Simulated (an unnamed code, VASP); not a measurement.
YNiGa2: results and run times by method

The system is a crystal of composition YNiGa2. A run at the r²SCAN level (8 atoms, 6×6×4 k mesh) needed 15 s in the unnamed code, on 2 threads of an Intel Xeon 6975P-C (Granite Rapids).

Starting cell: 8 atoms, space group Cmcm, edges of 4.128, 5.429 and 6.615 Å, angles of 90°, 90° and 67.7°, 17.14 Å³ per atom. Relaxation of cell and atoms, run with VASP 6.6.1. Settings: plane waves to 600 eV with PAW (Ga_d, Ni, Y_sv); a 5×5×3 k mesh; no spin polarisation; PBE-D4+U (U = 6 eV on Y). Result: relaxed volume 18.13 Å³/atom, no gap.

Another cell: 8 atoms, space group Cmcm, edges of 5.433, 5.433 and 6.620 Å, angles of 90°, 90° and 135.3°, 17.18 Å³ per atom. Single point with forces and stress, computed with the unnamed code. Settings: plane waves to 500 eV with PAW (an earlier set); a 6×6×4 k mesh; no spin polarisation. r²SCAN took 15 s on 2 threads of an Intel Xeon 6975P-C (Granite Rapids). Result: no gap, pressure −0.8 GPa, largest force 0.156 eV/Å.

The r²SCAN run was launched with:
    dft run input.yaml --threads 2 --pin off --max-ram 5632MiB --backend cpu --events-out ev --progress --plain --runs-dir out

Times are wall-clock times, each measured once on a shared host, where other jobs can slow it. The unnamed code was a development build of December 2026, and later builds may differ in speed. The results hold for the settings shown, and need not be converged.
